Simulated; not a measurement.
How long does CCSD(T) take for Al2H2O3F?

Al2H2O3F has 8 atoms, and is taken here as neutral and with spin multiplicity 2. A run at the CCSD(T)/def2-TZVPP level (236 basis functions) took 6.5 s, on one NVIDIA H100 GPU and 4 threads of an AMD EPYC 7R13 (Zen 3).

Neighbour distances: Al–Al 2.61 Å, Al–F 1.63 Å, Al–O 1.67 to 2.07 Å, O–H 0.96 Å. The geometry need not be a minimum. Single points, computed with an electronic-structure code. Settings: unrestricted.

Method     Basis                       Energy (hartree)  Correlation energy (hartree)  Wall time  Hardware                                            Notes
LDA        def2-TZVPP (236 functions)  −807.68644        –                             2.8 s      4 threads, AMD EPYC 7R13 (Zen 3)
PBE-D4     def2-TZVPP (236 functions)  −811.41779        –                             3.3 s      4 threads, AMD EPYC 7R13 (Zen 3)
B97M-V     def2-TZVPP (236 functions)  −811.78813        –                             11 s       4 threads, AMD EPYC 7R13 (Zen 3)
r²SCAN-D4  def2-TZVPP (236 functions)  −811.82448        –                             6.0 s      4 threads, AMD EPYC 7R13 (Zen 3)
B3LYP-D4   def2-TZVPP (236 functions)  −812.06942        –                             6.0 s      4 threads, AMD EPYC 7R13 (Zen 3)
PBE0-D4    def2-TZVPP (236 functions)  −811.45537        –                             6.0 s      4 threads, AMD EPYC 7R13 (Zen 3)
ωB97M-V    def2-TZVPP (236 functions)  −811.90416        –                             12 s       4 threads, AMD EPYC 7R13 (Zen 3)
B2PLYP     def2-TZVPP (236 functions)  −811.60102        –                             6.5 s      4 threads, AMD EPYC 7R13 (Zen 3)                    14 frozen orbitals
MP2        def2-QZVPP (428 functions)  −810.70677        −1.19327                      3.5 s      1 × NVIDIA H100 + 4 threads, AMD EPYC 7R13 (Zen 3)  14 frozen orbitals
RPA@PBE    def2-TZVPP (236 functions)  −811.06906        −1.66988                      7.5 s      4 threads, AMD EPYC 7R13 (Zen 3)                    14 frozen orbitals
CCSD(T)    def2-TZVPP (236 functions)  −810.62215        −1.13995                      6.5 s      1 × NVIDIA H100 + 4 threads, AMD EPYC 7R13 (Zen 3)  14 frozen orbitals

No ratio to PBE-D4/def2-TZVPP is drawn for the higher levels, because of different hardware or settings or searches for a lower state.

Neighbour distances at the start: Al–Al 2.58 Å, Al–F 1.65 Å, Al–O 1.72 to 1.95 Å, O–H 0.96 Å. Geometry optimisation, run with an electronic-structure code. Settings: def2-TZVP (210 functions); unrestricted. PBE0-D4 took 15 s on one NVIDIA H100 GPU and 4 threads of an AMD EPYC 7R13 (Zen 3). Result: energy −811.45180 hartree, dipole 2.75 D.

The CCSD(T)/def2-TZVPP run was launched with:
    dft run in.yaml --threads 4 --pin off --events-out ev --progress --plain --max-ram 46080MiB --backend cuda --devices 0, --max-vram 37GiB

Times are wall-clock times, each measured once on a host shared with other jobs, which makes it rough. Other jobs may have used the GPU too. The program was a development build of December 2026, and later builds may differ in speed. Unless noted, its times include a search for a lower state from other starts. The results hold for the settings shown, and need not be converged.
